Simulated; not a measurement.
# Timings for C6H2: PBE, MP2 and more

C6H2 (SMILES C#CC#CC#C) has 8 atoms, and is taken here as neutral and with spin multiplicity 1. A run at the MP2/def2-QZVPP level (396 basis functions) needed 32 s, on 4 threads of an Intel Xeon at 2.5 GHz (Skylake/Cascade Lake).

Neighbour distances: C–C 1.21 to 1.35 Å, C–H 1.06 Å. Single points, run with an electronic-structure code. Hardware for each run: 4 threads of an Intel Xeon at 2.5 GHz (Skylake/Cascade Lake).

| Method | Basis | Energy (hartree) | Correlation energy (hartree) | Wall time | Notes |
| --- | --- | --- | --- | --- | --- |
| LDA | def2-TZVPP | −227.60703 | – | 2.0 s |  |
| PBE-D4 | def2-TZVPP | −229.44165 | – | 3.0 s |  |
| r²SCAN-D4 | def2-TZVPP | −229.59044 | – | 4.3 s |  |
| B3LYP-D4 | def2-TZVPP | −229.74525 | – | 3.9 s |  |
| PBE0-D4 | def2-SVP (94 functions) | −229.18966 | – | 1.2 s |  |
| ωB97M-V | def2-TZVPP | −229.63975 | – | 8.4 s |  |
| B2PLYP | def2-TZVPP | −229.53631 | – | 8.4 s | 6 frozen orbitals |
| MP2 | def2-QZVPP (396 functions) | −229.21707 | −0.94812 | 32 s | 6 frozen orbitals |
| CCSD(T) | def2-TZVPP | −229.21008 | −0.94982 | 27 s | 6 frozen orbitals |

On like hardware and at like settings, ωB97M-V/def2-TZVPP took about 2.8 times as long as PBE-D4/def2-TZVPP, B2PLYP/def2-TZVPP about 2.8 times and CCSD(T)/def2-TZVPP about 9.0 times. No ratio to PBE-D4/def2-TZVPP is drawn for PBE0-D4/def2-SVP or MP2/def2-QZVPP, since the runs differ in settings.

Neighbour distances at the start: C–C 1.23 to 1.36 Å, C–H 1.08 Å. Geometry optimisations, computed with an electronic-structure code.

| Method | Basis | Energy (hartree) | Wall time | Hardware | Notes |
| --- | --- | --- | --- | --- | --- |
| PBE-D4 | def2-SVP (94 functions) | −229.19270 | 3.6 s | 4 threads, Arm Neoverse N1 |  |
| r²SCAN-D4 | def2-TZVPP | −229.59078 | 17 s | 4 threads, Intel Xeon Platinum 8488C (Sapphire Rapids) |  |
| B3LYP-D4 | def2-TZVPP | −229.74526 | 19 s | 4 threads, Intel Xeon Platinum 8488C (Sapphire Rapids) |  |
| B2PLYP | def2-TZVPP | −229.53654 | 22 s | 4 threads, AMD EPYC 9R45 (Zen 5) | 6 frozen orbitals |

No ratio to PBE-D4/def2-SVP is drawn for r²SCAN-D4/def2-TZVPP, B3LYP-D4/def2-TZVPP or B2PLYP/def2-TZVPP, since the runs differ in hardware and settings.

The MP2/def2-QZVPP run was launched with `dft run input.yaml --threads 4 --pin off --max-ram 10240MiB --backend cpu --events-out ev --progress --plain --runs-dir out`.

Each time is the wall time of a single run on a shared host, where other jobs can slow it. The times of the program are those of a development build of December 2026. Unless noted, its times include a search for a lower state from other starts. Results belong to these settings; their convergence is not shown here.
